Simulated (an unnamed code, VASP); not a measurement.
# The cost of calculations on Be3GeS4

The system is a crystal of composition Be3GeS4. A relaxation of cell and atoms at the r²SCAN+rVV10 level (8 atoms, 6×6×6 k mesh) took 35 s in the unnamed code, on 4 threads of an Arm Neoverse V1.

Starting cell: 8 atoms, space group I-42m, edges of 6.184 Å, angles of 130.4°, 130.4° and 72.8°, 16.77 Å³ per atom. Relaxation of cell and atoms, computed with the unnamed code. Settings: plane waves to 500 eV with PAW; a 6×6×6 k mesh; no spin polarisation. r²SCAN+rVV10 took 35 s on 4 threads of an Arm Neoverse V1. Result: relaxed volume 17.00 Å³/atom, gap 0.52 eV.

The cell is the same as at the start above. Single point with forces and stress, computed with VASP 6.6.1. Settings: plane waves to 520 eV with PAW (Be, Ge_d, S); a 6×6×6 k mesh; no spin polarisation; PBEsol. Result: gap 0.28 eV, pressure 0.1 GPa.

The r²SCAN+rVV10 run was launched with `dft run input.yaml --threads 4 --pin off --max-ram 4608MiB --backend cpu --events-out ev --progress --plain --runs-dir out`.

Each time is the wall time of a single run on a shared host, where other jobs can slow it. The unnamed code was a development build of December 2026, and later builds may differ in speed. Gaps are read on the k mesh, which can miss the band edges. The results hold for the settings shown, and need not be converged.
